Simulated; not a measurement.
# C4H12O2S2Zr: results and run times by method

C4H12O2S2Zr has 21 atoms, and is taken here with a charge of +1 and with spin multiplicity 2. A run at the PBE0-D4/def2-TZVP level (372 basis functions) took 19 s, on 4 threads of an AMD EPYC 9R45 (Zen 5). Every run below took under a minute.

Neighbour distances include: Zr–S 2.45 to 2.47 Å, Zr–O 1.92 to 1.93 Å, C–S 1.85 Å, C–O 1.40 Å. Single points, run with an electronic-structure code. Settings: def2-TZVP (372 functions); unrestricted; no search from other starts; core potential. Each run used 4 threads of an AMD EPYC 9R45 (Zen 5).

| Method | Energy (hartree) | Wall time | Notes |
| --- | --- | --- | --- |
| PBE-D4 | −1152.91148 | 5.5 s | started from an earlier run |
| revPBE-D4 | −1153.45056 | 6.0 s | started from an earlier run |
| PBE0-D4 | −1152.95201 | 19 s |  |

No ratio to PBE-D4 is drawn for PBE0-D4, since the runs differ in settings.

The PBE0-D4 run was launched with `dft run in.yaml --threads 4 --pin off --events-out ev --progress --plain --max-ram 6963MiB`.

Each time is the wall time of a single run on a host shared with other jobs, which makes it rough. The times of the program are those of a development build of December 2026. The results hold for the settings shown, and need not be converged.
